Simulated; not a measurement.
# C5H5BN2: results and run times by method

C5H5BN2 (SMILES Bn1ccc(C#N)c1) has 13 atoms, and is taken here as neutral and with spin multiplicity 1. A run at the CCSD(T)/def2-SVP level (137 basis functions) took 15 s, on 2 threads of an Intel Xeon 6975P-C (Granite Rapids). Every run below took under a minute.

Neighbour distances include: C–N 1.17 to 1.41 Å, C–C 1.37 to 1.45 Å, B–N 1.43 Å, C–H 1.09 Å. Single points, computed with an electronic-structure code. Hardware for each run: 2 threads of an Intel Xeon 6975P-C (Granite Rapids).
- MP2 (def2-TZVPP, 318 functions; 8 frozen orbitals): 9.6 s; energy −327.21421 hartree, correlation energy −1.26366 hartree
- CCSD(T) (def2-SVP, 137 functions; 8 frozen orbitals): 15 s; energy −326.71757 hartree, correlation energy −1.12892 hartree

No cost ratio is given, since the runs differ in settings.

Another geometry was used too. Neighbour distances include: C–N 1.15 to 1.38 Å, C–C 1.35 to 1.44 Å, B–N 1.41 Å, C–H 1.07 Å. Single point, computed with an electronic-structure code. Settings: def2-SVP (137 functions); no search from other starts. r²SCAN-D4 took 2.0 s on 2 threads of an Intel Xeon 6975P-C (Granite Rapids). Result: energy −327.44870 hartree, HOMO–LUMO gap 3.72 eV.

The CCSD(T)/def2-SVP run was launched with `dft run input.yaml --threads 2 --pin off --max-ram 5220MiB --events-out events.jsonl --progress --plain --runs-dir runs`.

Each time is the wall time of a single run on a shared host, where other jobs can slow it. The program was a development build of December 2026, and later builds may differ in speed. Unless noted, its times include a search for a lower state from other starts. The results hold for the settings shown, and need not be converged.
